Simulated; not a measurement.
# The cost of calculations on Si3Se2

Si3Se2 has 5 atoms, and is taken here with a charge of +1 and with spin multiplicity 2. A run at the CCSD(T)/def2-SVP level (118 basis functions) finished in 30 s, on 4 threads of an Arm Neoverse V2, building on an earlier run. Every run below took under a minute.

Neighbour distances: Si–Se 2.32 to 2.51 Å. Single points, computed with an electronic-structure code. Settings: unrestricted; no search from other starts. Each one ran with 4 threads of an Arm Neoverse V2.

| Method | Basis | Energy (hartree) | Correlation energy (hartree) | Wall time | Notes |
| --- | --- | --- | --- | --- | --- |
| PBE-D4 | def2-TZVP (207 functions) | −5670.21458 | – | 6.5 s | started from an earlier run; also forces |
| revPBE-D4 | def2-TZVP (207 functions) | −5670.80934 | – | 5.5 s | started from an earlier run |
| r²SCAN-D4 | def2-TZVP (207 functions) | −5671.23891 | – | 16 s | started from an earlier run |
| HF | STO-3G (63 functions) | −5603.80725 | – | 0.80 s |  |
| CAM-B3LYP-D4 | def2-TZVP (207 functions) | −5671.59429 | – | 46 s | started from an earlier run |
| PBE0-D4 | def2-TZVP (207 functions) | −5670.42389 | – | 16 s | started from an earlier run |
| r²SCAN0-D4 | def2-TZVP (207 functions) | −5671.20496 | – | 33 s | started from an earlier run |
| MP2 | def2-TZVP (207 functions) | −5667.04062 | −0.77891 | 11 s | 33 frozen orbitals; started from an earlier run |
| CCSD(T) | def2-SVP (118 functions) | −5666.09628 | −0.73403 | 30 s | 33 frozen orbitals; started from an earlier run |

No ratio to PBE-D4/def2-TZVP is drawn for the higher levels, since the runs differ in settings. ⟨S²⟩ of the unrestricted determinant reaches 0.93, against 0.75 for a pure spin state.

The CCSD(T)/def2-SVP run was launched with `dft run in.yaml --threads 4 --pin off --events-out ev --progress --plain --max-ram 4787MiB`.

Each time is the wall time of a single run on a shared host, where other jobs can slow it. The program was a development build of December 2026, and later builds may differ in speed. The results hold for the settings shown, and need not be converged.
